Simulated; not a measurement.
# What HF and r²SCAN cost for CH7AlBeSi

CH7AlBeSi has 11 atoms, and is taken here as neutral and with spin multiplicity 1. A run at the r²SCAN-D4/def2-SVP level (94 basis functions) finished in 1.9 s, on 2 threads of an Arm Neoverse V1.

Neighbour distances include: Al–Si 2.59 Å, Si–C 1.81 Å, Al–C 2.16 Å, Be–Al 2.58 Å. Single points, run with an electronic-structure code. Each run used 2 threads of an Arm Neoverse V1.

| Method | Basis | Energy (hartree) | Wall time | Notes |
| --- | --- | --- | --- | --- |
| r²SCAN-D4 | def2-SVP (94 functions) | −588.55729 | 1.9 s | no search from other starts |
| HF | STO-3G (35 functions) | −580.40333 | 0.14 s |  |

No ratio is drawn from the two times, since the runs differ in settings.

The r²SCAN-D4/def2-SVP run was launched with `dft run input.yaml --threads 2 --pin off --max-ram 4350MiB --events-out events.jsonl --progress --plain --runs-dir runs`.

Each time is the wall time of a single run on a shared host, where other jobs can slow it. The program was a development build of December 2026, and later builds may differ in speed. Unless noted, its times include a search for a lower state from other starts. The results hold for the settings shown, and need not be converged.
